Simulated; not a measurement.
# How long does r²SCAN take for Al2N2H4?

Al2N2H4 (SMILES [NH2][AlH-]1[NH][Al+]1) has 8 atoms, and is taken here as neutral and with spin multiplicity 1. A run at the r²SCAN-D4/def2-SVP level (84 basis functions) needed 4.2 s, on 2 threads of an AMD EPYC (Zen 3).

Neighbour distances: Al–Al 2.71 Å, Al–N 1.77 to 1.84 Å, Al–H 1.54 Å, N–H 1.01 to 1.02 Å. Single points, run with an electronic-structure code. Each one ran with 2 threads of an AMD EPYC (Zen 3).

| Method | Basis | Energy (hartree) | HOMO–LUMO gap (eV) | Wall time | Notes |
| --- | --- | --- | --- | --- | --- |
| r²SCAN-D4 | def2-SVP (84 functions) | −596.47192 | 2.87 | 4.2 s | no search from other starts |
| HF | STO-3G (32 functions) | −587.84568 | – | 0.81 s |  |

No cost ratio is given, since the runs differ in settings.

The r²SCAN-D4/def2-SVP run was launched with `dft run input.yaml --threads 2 --pin off --max-ram 4350MiB --events-out events.jsonl --progress --plain --runs-dir runs`.

Each time is the wall time of a single run on a host shared with other jobs, which makes it rough. The times of the program are those of a development build of December 2026. Unless noted, its times include a search for a lower state from other starts. The results hold for the settings shown, and need not be converged.
